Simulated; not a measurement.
Na2Li5: results and run times by method

Na2Li5 has 7 atoms, and is taken here with a charge of −1 and with spin multiplicity 3, which need not be its ground state. A run at the PBE0/def2-TZVPD level (155 basis functions) needed 18 s, on 2 threads of an Arm Neoverse V1. Every run below took under a minute.

Neighbour distances: Na–Li 3.01 to 3.40 Å, Li–Li 2.82 to 3.10 Å. Single points, run with an electronic-structure code. Settings: def2-TZVPD (155 functions); unrestricted; no search from other starts. Each one ran with 2 threads of an Arm Neoverse V1.

Method  Energy (hartree)  Wall time  Notes
PBE     −361.86844        8.5 s      started from an earlier run
r²SCAN  −362.11425        47 s       started from an earlier run
PBE0    −361.91242        18 s

No ratio to PBE is drawn for r²SCAN or PBE0, because of different settings or a start from an earlier run. The highest filled level lies above zero in at least one run, where the extra charge is then held only by the finite basis.

The PBE0 run was launched with:
    dft run in.yaml --threads 2 --pin off --events-out ev --progress --plain --max-ram 4352MiB

Each time is the wall time of a single run on a shared host, where other jobs can slow it. The times of the program are those of a development build of December 2026. The results hold for the settings shown, and need not be converged.
